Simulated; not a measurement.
# CH9NSSi2 at 8 levels of theory: results, times and hardware

CH9NSSi2 (SMILES NC[SiH2]S[SiH3]) has 14 atoms, and is taken here as neutral and with spin multiplicity 1. A run at the CCSD(T)/def2-TZVPP level (314 basis functions) finished in 7.0 s, on one NVIDIA H100 GPU and 2 threads of an AMD EPYC 7R13 (Zen 3). Every run below took under ten seconds.

Neighbour distances include: Si–S 2.13 to 2.15 Å, Si–C 1.89 Å, C–N 1.46 Å, Si–H 1.48 to 1.49 Å. Single points, computed with an electronic-structure code. Hardware for each run: one NVIDIA H100 GPU and 2 threads of an AMD EPYC 7R13 (Zen 3).

| Method | Basis | Energy (hartree) | Correlation energy (hartree) | HOMO–LUMO gap (eV) | Dipole (D) | Wall time | Notes |
| --- | --- | --- | --- | --- | --- | --- | --- |
| PBE-D4 | def2-TZVPP (314 functions) | −1074.96993 | – | 4.38 | 0.68 | 2.1 s | also forces |
| r²SCAN-D4 | def2-TZVPP (314 functions) | −1075.42860 | – | 5.01 | 0.74 | 2.4 s | also forces |
| PBE0-D4 | def2-TZVPP (314 functions) | −1075.07520 | – | 6.58 | – | 1.9 s |  |
| ωB97M-V | def2-TZVPP (314 functions) | −1075.44072 | – | 10.58 | 0.81 | 3.9 s | also forces |
| ωB97X-V | def2-TZVPP (314 functions) | −1075.38530 | – | 10.99 | – | 2.7 s |  |
| B2PLYP | def2-TZVPP (314 functions) | −1075.10527 | – | – | – | 2.4 s | 17 frozen orbitals |
| MP2 | def2-QZVPP (594 functions) | −1073.98876 | −0.88413 | – | – | 4.8 s | 17 frozen orbitals |
| CCSD(T) | def2-TZVPP (314 functions) | −1073.99873 | −0.92804 | – | – | 7.0 s | 17 frozen orbitals |

No ratio to PBE-D4/def2-TZVPP is drawn for the higher levels, because of different settings or a GPU on a shared host.

The CCSD(T)/def2-TZVPP run was launched with `dft run in.yaml --threads 2 --pin off --events-out ev --progress --plain --max-ram 20480MiB --backend cuda --devices 0, --max-vram 18GiB`.

Each time is the wall time of a single run on a host shared with other jobs, which makes it rough. Other jobs may have used the GPU too. The times of the program are those of a development build of December 2026. Unless noted, its times include a search for a lower state from other starts. The results hold for the settings shown, and need not be converged.
